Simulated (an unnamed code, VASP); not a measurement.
# The cost of calculations on KMnF3

The system is a crystal of composition KMnF3. A run at the HSE06 level (5 atoms, 4×4×4 k mesh) finished in 68 s in the unnamed code, on one NVIDIA H100 GPU and 2 threads of an AMD EPYC 7R13 (Zen 3).

Cell: 5 atoms, space group Pm-3m, edges of 4.189 Å, angles of 90°, 14.70 Å³ per atom. Single points with forces and stress, computed with the unnamed code. Settings: spin-polarised.

| Method | Basis | k mesh | Gap (eV) | Pressure (GPa) | Net moment (μB) | Wall time | Hardware | Notes |
| --- | --- | --- | --- | --- | --- | --- | --- | --- |
| LDA | all-electron LAPW | 6×6×6 | 0.88 | −4.6 | 5.00 | 24 s | 4 threads, Arm Neoverse V1 | also bands on a path |
| PBEsol | all-electron LAPW | 6×6×6 | 1.06 | −0.4 | 5.00 | 25 s | 4 threads, Arm Neoverse V1 | also bands on a path |
| r²SCAN | PAW, 500 eV | 6×6×6 | 2.02 | −0.1 | 5.00 | 5.4 s | 2 threads, Intel Xeon 6975P-C (Granite Rapids) | also populations |
| HSE06 | PAW, 420 eV | 4×4×4 | 3.74 | 1.3 | 5.00 | 68 s | 1 × NVIDIA H100 + 2 threads, AMD EPYC 7R13 (Zen 3) | also bands on a path and fields on a grid |
| PBE0 | PAW, 420 eV | 4×4×4 | 4.50 | 1.3 | 5.00 | 52 s | 1 × NVIDIA H100 + 2 threads, AMD EPYC 7R13 (Zen 3) | also bands on a path and fields on a grid |

No ratio to LDA is drawn for r²SCAN, HSE06 or PBE0, since the runs differ in hardware and settings.

The cell is the same as above. Single points with populations, run with VASP 6.6.1. Settings: plane waves to 520 eV with PAW (F, K_sv, Mn_pv); spin-polarised.

| Method | k mesh | Gap (eV) | Pressure (GPa) | Net moment (μB) | Hardware | Notes |
| --- | --- | --- | --- | --- | --- | --- |
| LDA | 7×7×7 | 0.99 | −4.6 | 5.00 | 1 MPI rank, AMD EPYC 7R13 (Zen 3) |  |
| r²SCAN | 6×6×6 | 2.04 | −0.1 | 5.00 | 1 MPI rank, Intel Xeon Platinum 8259CL (Cascade Lake) |  |
| PBE0 | 4×4×4 | 4.48 | 1.5 | 5.00 | 4 MPI ranks, Intel Xeon Platinum 8488C (Sapphire Rapids) | PRECFOCK = Fast; also bands on a path |

The starting cell is the same as above. Relaxations of cell and atoms, run with the unnamed code. Settings: a 6×6×6 k mesh; spin-polarised. Each run used 2 threads of an AMD EPYC 9R45 (Zen 5).

| Method | Basis | Relaxed volume (Å³/atom) | Gap (eV) | Net moment (μB) | Wall time |
| --- | --- | --- | --- | --- | --- |
| PBEsol | PAW, 420 eV | 14.62 | 1.05 | 5.00 | 3.8 s |
| r²SCAN | PAW, 500 eV | 14.69 | 2.02 | 5.00 | 6.5 s |

No cost ratio is given, since the runs differ in settings.

The r²SCAN (unnamed code, relaxation) run was launched with `dft run input.yaml --threads 2 --pin off --max-ram 5632MiB --backend cpu --events-out ev --progress --plain --runs-dir out`.

Times are wall-clock times, each measured once on a host shared with other jobs, which makes it rough. Other jobs may have used the GPU too. The unnamed code was a development build of December 2026, and later builds may differ in speed. With spin, its times can include a search for a lower state. Gaps are read on the k mesh, which can miss the band edges. Some runs may not have reached the lowest state. The results hold for the settings shown, and need not be converged.
